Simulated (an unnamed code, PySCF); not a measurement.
# Timings for C7H5P: r²SCAN, CCSD(T) and more

C7H5P (SMILES C#Cc1ccccp1) has 13 atoms, and is taken here as neutral and with spin multiplicity 1. A run at the CCSD(T)/def2-SVP level (141 basis functions) needed 25 s in the unnamed code, on 4 threads of an Arm Neoverse V1.

Neighbour distances: C–P 1.73 to 1.76 Å, C–C 1.21 to 1.43 Å, C–H 1.07 to 1.10 Å. Single points, computed with the unnamed code. Each one ran with 4 threads of an Arm Neoverse V1.

| Method | Basis | Energy (hartree) | Correlation energy (hartree) | Wall time | Notes |
| --- | --- | --- | --- | --- | --- |
| MP2 | def2-TZVPP (329 functions) | −609.97732 | −1.22864 | 9.9 s | 12 frozen orbitals |
| CCSD(T) | def2-SVP (141 functions) | −609.44172 | −1.10487 | 25 s | 12 frozen orbitals |

No ratio is drawn from the two times, since the runs differ in settings.

Another geometry was used too. Neighbour distances: C–P 1.73 to 1.75 Å, C–C 1.20 to 1.41 Å, C–H 1.05 to 1.08 Å. NMR calculation with field gradients, computed with PySCF 2.14.0 (with in-house routines). Settings: pcSseg-1 (168 functions); density fitting; PBE0. Result: mean C shielding 54.0 ppm, mean H shielding 24.31 ppm, HOMO–LUMO gap 5.04 eV.

Neighbour distances: C–P 1.73 to 1.75 Å, C–C 1.20 to 1.41 Å, C–H 1.05 to 1.08 Å. Single point, run with the unnamed code. Settings: def2-SVP (141 functions); no search from other starts. r²SCAN-D4 took 1.9 s on 4 threads of an Arm Neoverse V1. Result: energy −610.53549 hartree.

The CCSD(T)/def2-SVP run was launched with `dft run input.yaml --threads 4 --pin off --max-ram 7830MiB --events-out events.jsonl --progress --plain --runs-dir runs`.

Times are wall-clock times, each measured once on a shared host, where other jobs can slow it. The unnamed code was a development build of December 2026, and later builds may differ in speed. Unless noted, its times include a search for a lower state from other starts. Results belong to these settings; their convergence is not shown here.
